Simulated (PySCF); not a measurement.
# CH2Cl3 at 2 levels of theory: results, times and hardware

CH2Cl3 (SMILES ClCCl.[Cl-]) has 6 atoms, and is taken here with a charge of −1 and with spin multiplicity 1. An NMR calculation at the PBE0/aug-pcSseg-2 level (275 basis functions) needed 30 s in PySCF, on 1 thread of an Intel Xeon 6975P-C (Granite Rapids). Every run below took under a minute.

Neighbour distances: C–Cl 1.78 Å, C–H 1.09 to 1.12 Å. No bond of normal length joins Cl and CH2Cl2, which come within 2.18 Å. TDDFT calculation with polarisability, run with PySCF 2.14.0 (with in-house routines). Settings: def2-SVPD (117 functions); density fitting. CAM-B3LYP (6 singlets and 2 triplets) took 7.8 s on 1 thread of an Intel Xeon 6975P-C (Granite Rapids). Result: lowest singlet excitation 5.17 eV, HOMO–LUMO gap 7.36 eV.

The geometry is the same as above. NMR calculation with field gradients and a triplet excitation, computed with PySCF 2.14.0 (with in-house routines). Settings: aug-pcSseg-2 (275 functions); density fitting. PBE0 took 30 s on 1 thread of an Intel Xeon 6975P-C (Granite Rapids). Result: mean C shielding 108.3 ppm, mean H shielding 23.04 ppm, HOMO–LUMO gap 4.50 eV.

Times are wall-clock times, each measured once on a shared host, where other jobs can slow it. The results hold for the settings shown, and need not be converged.
